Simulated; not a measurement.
What PBE and PBE-QIDH cost for AlSi8PH16

AlSi8PH16 has 26 atoms, and is taken here with a charge of −1 and with spin multiplicity 2. A run at the PBE-QIDH/def2-TZVP level (466 basis functions) needed 17 s, on one NVIDIA H100 GPU and 2 threads of an AMD EPYC 7R13 (Zen 3), building on an earlier run. Every run below took under a minute.

Neighbour distances include: Si–P 2.31 Å, Si–Si 2.35 to 2.36 Å, Al–Si 2.48 to 2.49 Å, P–H 1.43 Å. Single points, run with an electronic-structure code. Settings: def2-TZVP (466 functions); unrestricted; no search from other starts; density fitting. Hardware for each run: one NVIDIA H100 GPU and 2 threads of an AMD EPYC 7R13 (Zen 3).

Method    Energy (hartree)  Wall time  Notes
PBE-D4    −2908.05451       14 s       started from an earlier run
PBE0-D4   −2908.33516       15 s
PBE-QIDH  −2907.39280       17 s       50 frozen orbitals; started from an earlier run

No ratio to PBE-D4 is drawn for PBE0-D4 or PBE-QIDH, because of different settings or a start from an earlier run. The highest filled level lies above zero in at least one run, where the extra charge is then held only by the finite basis.

The PBE-QIDH run was launched with:
    dft run in.yaml --threads 2 --pin off --events-out ev --progress --plain --max-ram 32768MiB --backend cuda --devices 0, --max-vram 18GiB

Times are wall-clock times, each measured once on a shared host, where other jobs can slow it. Other jobs may have used the GPU too. The program was a development build of December 2026, and later builds may differ in speed. The results hold for the settings shown, and need not be converged.
